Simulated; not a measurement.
# C3H9BrSi: results and run times by method

C3H9BrSi (SMILES CC[SiH](C)Br) has 14 atoms, and is taken here as neutral and with spin multiplicity 1. A run at the CCSD(T)/def2-SVP level (137 basis functions) finished in 75 s, on 2 threads of an AMD EPYC (Zen 3). Every run below took under five minutes.

Neighbour distances include: Si–Br 2.27 Å, Si–C 1.88 to 1.89 Å, C–C 1.53 Å, Si–H 1.49 Å. Single points, computed with an electronic-structure code. Hardware for each run: 2 threads of an AMD EPYC (Zen 3).
- MP2 (def2-TZVPP, 309 functions; 17 frozen orbitals): 30 s; energy −2981.25673 hartree, correlation energy −0.93344 hartree
- CCSD(T) (def2-SVP, 137 functions; 17 frozen orbitals): 75 s; energy −2980.62198 hartree, correlation energy −0.84772 hartree

No ratio is drawn from the two times, since the runs differ in settings.

Another geometry was used too. Neighbour distances include: Si–Br 2.24 Å, Si–C 1.89 to 1.90 Å, C–C 1.52 Å, Si–H 1.46 Å. Single point, computed with an electronic-structure code. Settings: def2-SVP (137 functions); no search from other starts. r²SCAN-D4 took 6.3 s on 2 threads of an AMD EPYC (Zen 3). Result: energy −2982.85193 hartree, HOMO–LUMO gap 6.93 eV.

The CCSD(T)/def2-SVP run was launched with `dft run input.yaml --threads 2 --pin off --max-ram 5220MiB --events-out events.jsonl --progress --plain --runs-dir runs`.

Each time is the wall time of a single run on a host shared with other jobs, which makes it rough. The times of the program are those of a development build of December 2026. Unless noted, its times include a search for a lower state from other starts. The results hold for the settings shown, and need not be converged.
